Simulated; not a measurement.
# LiTi2P3O12: results and run times by method

The system is a periodic cell of composition LiTi2P3O12. A run at the r²SCAN level (36 atoms, 3×3×3 k mesh) took 2.9 min, on 1 thread of an Intel Xeon Platinum 8375C (Ice Lake). Every run below took under five minutes.

Cell: 36 atoms, space group C2, edges of 8.661, 8.661 and 8.655 Å, angles of 120°, 120° and 60.4°, 12.80 Å³ per atom. Single points with forces, stress, populations and field gradients, computed with an electronic-structure code. Settings: a 3×3×3 k mesh; no spin polarisation. Hardware for each run: 1 thread of an Intel Xeon Platinum 8375C (Ice Lake).
- PBE (plane waves to 420 eV with PAW; also fields on a grid): 1.7 min; gap 2.55 eV, pressure 0.2 GPa, largest force 0.242 eV/Å
- r²SCAN (plane waves to 500 eV with PAW): 2.9 min; gap 2.88 eV, pressure −4.9 GPa, largest force 0.504 eV/Å

No cost ratio is given, since the runs differ in settings.

The r²SCAN run was launched with `dft run input.yaml --threads 1 --pin off --max-ram 2560MiB --backend cpu --events-out ev --progress --plain --runs-dir out`.

Times are wall-clock times, each measured once on a shared host, where other jobs can slow it. The program was a development build of December 2026, and later builds may differ in speed. Gaps are read on the k mesh, which can miss the band edges. Results belong to these settings; their convergence is not shown here.
